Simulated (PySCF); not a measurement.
# C7H12BN at 2 levels of theory: results, times and hardware

C7H12BN (SMILES [BH3-][n+]1cccc(C)c1C) has 21 atoms, and is taken here as neutral and with spin multiplicity 1. An NMR calculation at the PBE0/pcSseg-1 level (213 basis functions) finished in 52 s in PySCF, on 1 thread of an Arm Neoverse V1.

Neighbour distances include: C–N 1.34 to 1.35 Å, B–N 1.60 Å, C–C 1.38 to 1.50 Å, C–H 1.09 to 1.10 Å. NMR calculations, run with PySCF 2.14.0 (with in-house routines). Settings: pcSseg-1 (213 functions); density fitting. Each run used 1 thread of an Arm Neoverse V1.

| Method | Mean C shielding (ppm) | Mean H shielding (ppm) | HOMO–LUMO gap (eV) | Wall time | Notes |
| --- | --- | --- | --- | --- | --- |
| CAM-B3LYP | 69.9 | 27.34 | 7.99 | 55 s |  |
| PBE0 | 74.7 | 27.25 | 5.59 | 52 s | also field gradients and fields on a grid |

No ratio is drawn from the two times, since the runs differ in settings.

Times are wall-clock times, each measured once on a shared host, where other jobs can slow it. Results belong to these settings; their convergence is not shown here.
